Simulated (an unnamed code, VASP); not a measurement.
# PbTeI6: PBEsol and r²SCAN

The system is a crystal of composition PbTeI6. A relaxation of cell and atoms at the r²SCAN+rVV10 level (8 atoms, 4×4×4 k mesh) finished in 1.7 min in the unnamed code, on 4 threads of an Arm Neoverse V2.

Starting cell: 8 atoms, space group R-3, edges of 8.091 Å, angles of 54.3°, 40.53 Å³ per atom. Relaxation of cell and atoms, run with the unnamed code. Further output: fields on a grid. Settings: plane waves to 500 eV with PAW; a 4×4×4 k mesh; no spin polarisation. r²SCAN+rVV10 took 1.7 min on 4 threads of an Arm Neoverse V2. Result: relaxed volume 41.43 Å³/atom, gap 1.07 eV.

The cell is the same as at the start above. Single point with forces and stress, run with VASP 6.6.1. Settings: plane waves to 520 eV with PAW (I, Pb_d, Te); a 4×4×4 k mesh; no spin polarisation; PBEsol. Result: gap 0.87 eV, pressure 0.0 GPa.

The r²SCAN+rVV10 run was launched with `dft run input.yaml --threads 4 --pin off --max-ram 4608MiB --backend cpu --events-out ev --progress --plain --runs-dir out`.

Times are wall-clock times, each measured once on a host shared with other jobs, which makes it rough. The unnamed code was a development build of December 2026, and later builds may differ in speed. Gaps are read on the k mesh, which can miss the band edges. The results hold for the settings shown, and need not be converged.
